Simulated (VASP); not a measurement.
# Timings for CdTe2Se4: PBE and r²SCAN

The system is a crystal of composition CdTe2Se4. A run at the r²SCAN level (7 atoms, 7×7×7 k mesh) took 19 min in VASP, with 1 MPI rank on an Intel Xeon.

Cell: 7 atoms, space group I-4, edges of 5.613, 5.613 and 6.726 Å, angles of 65.3°, 65.3° and 90°, 24.44 Å³ per atom. Single point with forces, stress and fields on a grid, computed with VASP 6.6.1. Settings: plane waves to 520 eV with PAW (Cd, Se, Te); a 5×5×5 k mesh; no spin polarisation. PBE took 97 s with 1 MPI rank on an Intel Xeon Platinum 8488C (Sapphire Rapids). Result: no gap, pressure 23.0 GPa, largest force 3.300 eV/Å.

The forces show that the atoms are well away from equilibrium.

Another cell: 7 atoms, space group I-4, edges of 5.681, 5.681 and 6.807 Å, angles of 65.3°, 65.3° and 90°, 25.34 Å³ per atom. Single point with forces and stress, run with VASP 6.6.1. Settings: plane waves to 550 eV with PAW (Cd, Se, Te); a 7×7×7 k mesh; no spin polarisation. r²SCAN took 19 min with 1 MPI rank on an Intel Xeon. Result: no gap, pressure 18.1 GPa, largest force 2.746 eV/Å.

The forces show that the atoms are well away from equilibrium. The time of r²SCAN includes a first step with PBE, which took 4.6 min.

Each step of the r²SCAN run was launched with `mpirun -np 1 vasp_std > vasp.out`.

Times are wall-clock times, each measured once on a shared host, where other jobs can slow it. Results belong to these settings; their convergence is not shown here.
